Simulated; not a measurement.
# What PBE and HSE06 cost for Ga64As63H

The system is a supercell of composition Ga64As63H with a charge of +2 per cell. A run at the HSE06 level (128 atoms, 1×1×1 k mesh) needed 69 s, on one NVIDIA H100 GPU and 4 threads of an AMD EPYC 7R13 (Zen 3), building on an earlier run. Every run below took under five minutes.

Cell: 128 atoms, edges of 16.023 Å, angles of 60°, 22.72 Å³ per atom. Single points with forces, run with an electronic-structure code. Settings: no spin polarisation. Each one ran with one NVIDIA H100 GPU and 4 threads of an AMD EPYC 7R13 (Zen 3).

| Method | Basis | k mesh | Gap (eV) | Largest force (eV/Å) | Wall time | Notes |
| --- | --- | --- | --- | --- | --- | --- |
| PBE | PAW (an earlier set), 420 eV | 2×2×2 shifted | 0.73 | 0.111 | 74 s | started from an earlier run; also populations and analysis of states |
| r²SCAN | PAW (an earlier set), 500 eV | 2×2×2 shifted | 0.94 | 0.251 | 37 s |  |
| HSE06 | PAW (an earlier set), 420 eV | 1×1×1 | 1.35 | 0.210 | 69 s | started from an earlier run; also populations and analysis of states |

No ratio to PBE is drawn for r²SCAN or HSE06, since the runs differ in settings.

Each time is the wall time of a single run on a host shared with other jobs, which makes it rough. Other jobs may have used the GPU too. The program was a development build of December 2026, and later builds may differ in speed. Gaps lie between the cell's highest filled and lowest empty level on the k mesh. Results belong to these settings; their convergence is not shown here.
